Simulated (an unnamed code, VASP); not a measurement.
# MgH2Se2O8: results and run times by method

The system is a periodic cell of composition MgH2Se2O8. A run at the r²SCAN level (26 atoms, 5×3×3 k mesh) took 35 min in VASP, with 1 MPI rank on an Intel Xeon Platinum 8488C (Sapphire Rapids).

Starting cell: 26 atoms, space group P2_1/c, edges of 5.212, 8.691 and 8.573 Å, angles of 90°, 118.5° and 90°, 13.13 Å³ per atom. Relaxation of the atoms, computed with the unnamed code. Further output: populations, fields on a grid and field gradients. Settings: plane waves to 420 eV with PAW; a 5×3×3 k mesh; no spin polarisation; PBE. Result: gap 3.43 eV.

Cell: 26 atoms, space group P2_1/c, edges of 5.212, 8.691 and 8.573 Å, angles of 90°, 118.5° and 90°, 13.13 Å³ per atom. Single point with forces, stress and field gradients, run with VASP 6.6.1. Settings: plane waves to 520 eV with PAW (H, Mg, O, Se); a 5×3×3 k mesh; no spin polarisation. r²SCAN took 35 min with 1 MPI rank on an Intel Xeon Platinum 8488C (Sapphire Rapids). Result: gap 4.03 eV, pressure −4.1 GPa, largest force 0.516 eV/Å.

The forces show that the atoms are well away from equilibrium. The time of r²SCAN includes a first step with PBE, which took 8.8 min. A busy host probably lengthened the run of r²SCAN.

Each step of the r²SCAN run was launched with `mpirun -np 1 vasp_std > vasp.out`.

Times are wall-clock times, each measured once on a host shared with other jobs, which makes it rough. The unnamed code was a development build of December 2026. Gaps are read on the k mesh, which can miss the band edges. The results hold for the settings shown, and need not be converged.
